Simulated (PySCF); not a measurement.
# The cost of calculations on C3H9BO2Si

C3H9BO2Si (SMILES C=C(C[SiH3])B(O)O) has 16 atoms, and is taken here as neutral and with spin multiplicity 1. An NMR calculation at the PBE0/pcSseg-1 level (171 basis functions) finished in 37 s in PySCF, on 1 thread of an Arm Neoverse N1. Every run below took under a minute.

Neighbour distances include: Si–C 1.91 Å, B–O 1.36 Å, C–C 1.34 to 1.50 Å, B–C 1.57 Å. NMR calculations, computed with PySCF 2.14.0 (with in-house routines). Settings: pcSseg-1 (171 functions); density fitting. Hardware for each run: 1 thread of an Arm Neoverse N1.

| Method | Mean C shielding (ppm) | Mean H shielding (ppm) | HOMO–LUMO gap (eV) | Wall time | Notes |
| --- | --- | --- | --- | --- | --- |
| PBE0 | 83.4 | 27.20 | 6.69 | 37 s | continuum solvent, dichloromethane |
| WP04 | 72.1 | 28.02 | 5.70 | 37 s |  |

No cost ratio is given, since the runs differ in settings.

Times are wall-clock times, each measured once on a host shared with other jobs, which makes it rough. Results belong to these settings; their convergence is not shown here.
